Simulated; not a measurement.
# What HF and r²SCAN cost for C4H5S

C4H5S (SMILES C#CCC[S-]) has 10 atoms, and is taken here with a charge of −1 and with spin multiplicity 1. A run at the r²SCAN-D4/def2-SVPD level (147 basis functions) finished in 2.1 s, on 2 threads of an Intel Xeon at 2.7 GHz. Every run below took under ten seconds.

Neighbour distances: C–S 1.80 Å, C–C 1.20 to 1.54 Å, C–H 1.05 to 1.10 Å. Single points, computed with an electronic-structure code. Each run used 2 threads of an Intel Xeon at 2.7 GHz.
- r²SCAN-D4 (def2-SVPD, 147 functions; no search from other starts): 2.1 s; energy −553.23642 hartree
- HF (STO-3G, 34 functions): 0.24 s; energy −545.41409 hartree

No cost ratio is given, since the runs differ in settings.

The r²SCAN-D4/def2-SVPD run was launched with `dft run input.yaml --threads 2 --pin off --max-ram 5220MiB --events-out events.jsonl --progress --plain --runs-dir runs`.

Each time is the wall time of a single run on a host shared with other jobs, which makes it rough. The program was a development build of December 2026, and later builds may differ in speed. Unless noted, its times include a search for a lower state from other starts. The results hold for the settings shown, and need not be converged.
